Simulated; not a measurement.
# LaPdSn: results and run times by method

The system is a crystal of composition LaPdSn. A run at the r²SCAN level (9 atoms, 6×6×8 k mesh) finished in 3.0 min, on 2 threads of an Intel Xeon at 2.5 GHz (Skylake/Cascade Lake).

Cell: 9 atoms, space group P-62m, edges of 7.699, 7.699 and 4.216 Å, angles of 90°, 90° and 120°, 24.05 Å³ per atom. Single points with forces and stress, computed with an electronic-structure code. Settings: no spin polarisation.

| Method | Basis | k mesh | Gap (eV) | Pressure (GPa) | Largest force (eV/Å) | Wall time | Hardware | Notes |
| --- | --- | --- | --- | --- | --- | --- | --- | --- |
| PBE | PAW, 420 eV | 3×3×4 | none | 1.2 | 0.092 | 19 s | 1 thread, Arm Neoverse V1 |  |
| r²SCAN | PAW, 500 eV | 6×6×8 | none | 0.0 | 0.022 | 3.0 min | 2 threads, Intel Xeon at 2.5 GHz (Skylake/Cascade Lake) | also Bader charges and fields on a grid |

No ratio is drawn from the two times, since the runs differ in hardware and settings.

Starting cell: 9 atoms, space group P-62m, edges of 7.566, 7.566 and 4.225 Å, angles of 90°, 90° and 120°, 23.27 Å³ per atom. Relaxation of cell and atoms, run with an electronic-structure code. Further output: DOS, Bader charges, populations and fields on a grid. Settings: plane waves to 500 eV with PAW; a 5×5×8 k mesh; no spin polarisation; started from an earlier run. r²SCAN took 10 min on 2 threads of an Arm Neoverse N1. Result: relaxed volume 24.04 Å³/atom, no gap.

The r²SCAN (single point) run was launched with `dft run input.yaml --threads 2 --pin off --max-ram 4096MiB --backend cpu --events-out ev --progress --plain --runs-dir out`.

Each time is the wall time of a single run on a host shared with other jobs, which makes it rough. The times of the program are those of a development build of December 2026. Results belong to these settings; their convergence is not shown here.
